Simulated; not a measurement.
Timings for BPH5OF: PBE and B3LYP

BPH5OF has 9 atoms, and is taken here as neutral and with spin multiplicity 1. A geometry optimisation at the B3LYP-D4/6-31G* level (74 basis functions) needed 64 s, on 1 thread of an Arm Neoverse V1. Every run below took under five minutes.

Neighbour distances at the start include: B–P 1.92 Å, B–F 1.34 Å, B–O 1.36 Å, P–H 1.42 Å. No bond of normal length joins BPH3OF and H2, which come within 2.35 Å. Geometry optimisation, run with an electronic-structure code. Settings: 6-31G* (74 functions). B3LYP-D4 took 64 s on 1 thread of an Arm Neoverse V1. Result: energy −544.36170 hartree, dipole 1.87 D.

Neighbour distances at the start include: B–P 1.92 Å, B–F 1.35 Å, B–O 1.36 Å, P–H 1.43 Å. No bond of normal length joins BPH3OF and H2, which come within 2.37 Å. Geometry optimisation, computed with an electronic-structure code. Settings: 6-31G* (74 functions). PBE-D4 took 64 s on 1 thread of an Arm Neoverse V1. Result: energy −543.94459 hartree, dipole 1.95 D.

The B3LYP-D4 run was launched with:
    dft run input.yaml --threads 1 --pin off --max-ram 2048MiB --backend cpu --events-out ev --progress --plain --runs-dir out

Times are wall-clock times, each measured once on a host shared with other jobs, which makes it rough. The program was a development build of December 2026, and later builds may differ in speed. Unless noted, its times include a search for a lower state from other starts. Results belong to these settings; their convergence is not shown here.
